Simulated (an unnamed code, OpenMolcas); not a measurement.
# Timings for C2H5Si: PBE0 and CCSD(T)

C2H5Si (SMILES [CH+]=C[SiH3]) has 8 atoms, and is taken here with a charge of +1 and with spin multiplicity 1. A run at the CCSD(T)/ANO-XS-VDZP level (71 basis functions) needed 16 s in OpenMolcas, on 1 thread of an Arm Neoverse V2.

Neighbour distances at the start: Si–C 2.27 Å, C–C 1.21 Å, Si–H 1.46 Å, C–H 1.06 Å. Geometry optimisation, run with the unnamed code. Settings: def2-TZVP (129 functions); PBE0-D4. Result: energy −368.14298 hartree.

Another geometry was used too. Neighbour distances: Si–C 1.93 Å, C–C 1.28 Å, Si–H 1.46 Å, C–H 1.05 to 1.09 Å. Single point, computed with OpenMolcas 26.06. Settings: ANO-XS-VDZP (71 functions); DKH8. CCSD(T) (7 frozen orbitals) took 16 s on 1 thread of an Arm Neoverse V2. Result: energy −368.21104 hartree, correlation energy −0.39138 hartree.

The CCSD(T)/ANO-XS-VDZP run was launched with `pymolcas mol.input > mol.log`.

Each time is the wall time of a single run on a host shared with other jobs, which makes it rough. The unnamed code was a development build of December 2026. The results hold for the settings shown, and need not be converged.
